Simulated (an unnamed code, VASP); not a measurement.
# The cost of calculations on Hg2Zn2OF6

The system is a periodic cell of composition Hg2Zn2OF6. A run at the HSE06 level (22 atoms, 4×4×4 k mesh) finished in 3.8 min in the unnamed code, on 6 threads of an AMD EPYC 9R45 (Zen 5).

Cell: 22 atoms, space group Fd-3m, edges of 7.374 Å, angles of 60°, 12.89 Å³ per atom. Single points with forces, stress, DOS, Bader charges, populations and fields on a grid, computed with the unnamed code. Settings: no spin polarisation. Each one ran with 6 threads of an AMD EPYC 9R45 (Zen 5).
- r²SCAN (plane waves to 500 eV with PAW (an earlier set); 6×6×6 mesh; also bands on a path): 40 s; gap 1.32 eV, pressure 0.0 GPa, largest force 0.000 eV/Å
- HSE06 (plane waves to 420 eV with PAW (an earlier set); 4×4×4 mesh; also bands on a path): 3.8 min; gap 2.56 eV, pressure 1.4 GPa, largest force 0.037 eV/Å
- PBE0 (plane waves to 420 eV with PAW (an earlier set); 4×4×4 mesh): 77 s; gap 3.29 eV, pressure 1.2 GPa, largest force 0.036 eV/Å

No ratio to r²SCAN is drawn for HSE06 or PBE0, since the runs differ in settings.

Another cell: 22 atoms, space group Fd-3m, edges of 7.518 Å, angles of 60°, 13.66 Å³ per atom. Single points with forces, stress and field gradients, computed with VASP 6.6.1. Settings: a 4×4×4 k mesh; no spin polarisation.
- PBE (plane waves to 520 eV with PAW (F, Hg, O, Zn)): gap 0.82 eV, pressure −0.1 GPa, largest force 0.001 eV/Å
- r²SCAN (plane waves to 580 eV with PAW (F, Hg, O, Zn)): gap 1.27 eV, pressure −5.4 GPa, largest force 0.088 eV/Å

Starting cell: 22 atoms, space group Fd-3m, edges of 7.307 Å, angles of 60°, 12.54 Å³ per atom. Relaxation of cell and atoms, run with the unnamed code. Settings: plane waves to 500 eV with PAW (an earlier set); a 6×6×6 k mesh; no spin polarisation. r²SCAN took 40 s on 6 threads of an AMD EPYC 9R45 (Zen 5). Result: relaxed volume 12.89 Å³/atom, gap 1.32 eV.

The HSE06 run was launched with `dft run input.yaml --threads 6 --pin off --max-ram 14336MiB --backend cpu --events-out ev --progress --plain --runs-dir out`.

Times are wall-clock times, each measured once on a shared host, where other jobs can slow it. The times of the unnamed code are those of a development build of December 2026. Gaps are read on the k mesh, which can miss the band edges. The results hold for the settings shown, and need not be converged.
